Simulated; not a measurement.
# Timings for C3H3F3O2: r²SCAN and PBE0

C3H3F3O2 (SMILES O=C(O)CC(F)(F)F) has 11 atoms, and is taken here as neutral and with spin multiplicity 3, which need not be its ground state. A run at the PBE0/def2-SVPD level (199 basis functions) needed 27 s, on 2 threads of an Arm Neoverse N1.

Neighbour distances include: C–F 1.35 to 1.36 Å, C–O 1.21 to 1.36 Å, C–C 1.52 Å, O–H 0.98 Å. Single point, computed with an electronic-structure code. Settings: def2-SVPD (199 functions); unrestricted. PBE0 took 27 s on 2 threads of an Arm Neoverse N1. Result: energy −564.98473 hartree.

Another geometry was used too. Neighbour distances include: C–F 1.33 to 1.35 Å, C–O 1.19 to 1.33 Å, C–C 1.52 Å, O–H 0.97 Å. Single point, computed with an electronic-structure code. Settings: def2-SVP (127 functions); unrestricted; no search from other starts. r²SCAN-D4 took 10 s on 2 threads of an Arm Neoverse N1. Result: energy −565.24586 hartree.

The PBE0/def2-SVPD run was launched with `dft run input.yaml --threads 2 --pin off --max-ram 4350MiB --events-out events.jsonl --progress --plain --runs-dir runs`.

Each time is the wall time of a single run on a host shared with other jobs, which makes it rough. The times of the program are those of a development build of December 2026. Unless noted, its times include a search for a lower state from other starts. Results belong to these settings; their convergence is not shown here.
